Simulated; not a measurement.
# Li2RuN2: results and run times by method

The system is a crystal of composition Li2RuN2. A relaxation of cell and atoms at the r²SCAN level (5 atoms, 10×10×5 k mesh) took 9.2 s, on 2 threads of an Intel Xeon 6975P-C (Granite Rapids). Every run below took under ten seconds.

Starting cell: 5 atoms, space group P-3m1, edges of 3.164, 3.164 and 5.211 Å, angles of 90°, 90° and 120°, 9.04 Å³ per atom. Relaxations of cell and atoms, computed with an electronic-structure code. Settings: a 10×10×5 k mesh; no spin polarisation. Each run used 2 threads of an Intel Xeon 6975P-C (Granite Rapids).
- PBE (plane waves to 420 eV with PAW): 6.0 s; relaxed volume 8.94 Å³/atom, no gap
- revPBE (plane waves to 420 eV with PAW): 8.9 s; relaxed volume 9.16 Å³/atom, no gap
- r²SCAN (plane waves to 500 eV with PAW): 9.2 s; relaxed volume 8.74 Å³/atom, no gap

No ratio to PBE is drawn for r²SCAN, since the runs differ in settings.

The r²SCAN run was launched with `dft run input.yaml --threads 2 --pin off --max-ram 5632MiB --backend cpu --events-out ev --progress --plain --runs-dir out`.

Each time is the wall time of a single run on a host shared with other jobs, which makes it rough. The times of the program are those of a development build of December 2026. The results hold for the settings shown, and need not be converged.
